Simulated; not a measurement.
# The cost of calculations on C4H12BN

C4H12BN (SMILES CC(C)CBN) has 18 atoms, and is taken here as neutral and with spin multiplicity 1. A run at the CCSD(T)/def2-SVP level (144 basis functions) needed 25 s, on 4 threads of an Arm Neoverse V1. Every run below took under a minute.

Neighbour distances include: C–C 1.53 Å, B–N 1.39 Å, B–C 1.58 Å, N–H 1.01 Å. Single points, computed with an electronic-structure code. Each one ran with 4 threads of an Arm Neoverse V1.
- MP2 (def2-TZVPP, 354 functions; 6 frozen orbitals): 7.8 s; energy −238.76133 hartree, correlation energy −1.02760 hartree
- CCSD(T) (def2-SVP, 144 functions; 6 frozen orbitals): 25 s; energy −238.41892 hartree, correlation energy −0.94506 hartree

No cost ratio is given, since the runs differ in settings.

Another geometry was used too. Neighbour distances include: C–C 1.53 Å, B–N 1.38 Å, B–C 1.59 Å, N–H 1.01 Å. Single point, run with an electronic-structure code. Settings: def2-SVP (144 functions); no search from other starts. r²SCAN-D4 took 1.9 s on 4 threads of an Arm Neoverse V1. Result: energy −238.97441 hartree.

The CCSD(T)/def2-SVP run was launched with `dft run input.yaml --threads 4 --pin off --max-ram 7830MiB --events-out events.jsonl --progress --plain --runs-dir runs`.

Times are wall-clock times, each measured once on a shared host, where other jobs can slow it. The program was a development build of December 2026, and later builds may differ in speed. Unless noted, its times include a search for a lower state from other starts. Results belong to these settings; their convergence is not shown here.
